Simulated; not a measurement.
# CHGeP: results and run times by method

CHGeP has 4 atoms, and is taken here as neutral and with spin multiplicity 3, which need not be its ground state. A run at the CCSDT(Q)/cc-pVDZ level (64 basis functions) needed 2.7 min, on 1 thread of an Arm Neoverse V2. Every run below took under five minutes.

Neighbour distances: Ge–P 2.23 Å, C–P 1.66 Å, Ge–H 1.55 Å. Single points, computed with an electronic-structure code. Settings: cc-pVDZ (64 functions). Each one ran with 1 thread of an Arm Neoverse V2.

| Method | Energy (hartree) | Correlation energy (hartree) | Wall time | Notes |
| --- | --- | --- | --- | --- |
| PBE | −2456.30818 | – | 13 s | unrestricted |
| B97M-V | −2456.35105 | – | 43 s | unrestricted |
| r²SCAN | −2456.76849 | – | 21 s | unrestricted |
| HF | −2454.35041 | – | 8.5 s | unrestricted |
| B3LYP | −2456.88622 | – | 5.0 s | unrestricted |
| PBE0 | −2456.38329 | – | 5.5 s | unrestricted |
| ωB97M-V | −2456.67169 | – | 19 s | unrestricted |
| B2PLYP | −2456.23008 | – | 11 s | 20 frozen orbitals; unrestricted |
| RPA@PBE | −2454.81047 | −0.53108 | 18 s | 20 frozen orbitals; unrestricted |
| SC-NEVPT2(10,10) | −2454.62505 | – | 56 s | frozen core; restricted open-shell |
| CCSD(T) | −2454.67537 | −0.32497 | 54 s | 20 frozen orbitals; unrestricted |
| CCSDT(Q) | −2454.68090 | −0.33049 | 2.7 min | 20 frozen orbitals; unrestricted |

No ratio to PBE is drawn for the higher levels, because of different settings or searches for a lower state. ⟨S²⟩ of the unrestricted determinant reaches 2.70, against 2.00 for a pure spin state. CCSDT(Q) lies 5.53 millihartree below CCSD(T). The T1 diagnostic reaches 0.090, so coupled cluster is less dependable here than usual.

The CCSDT(Q) run was launched with `dft run in.yaml --threads 1 --pin off --events-out ev --progress --plain --max-ram 2393MiB`.

Times are wall-clock times, each measured once on a host shared with other jobs, which makes it rough. The times of the program are those of a development build of December 2026. Unless noted, its times include a search for a lower state from other starts. Results belong to these settings; their convergence is not shown here.
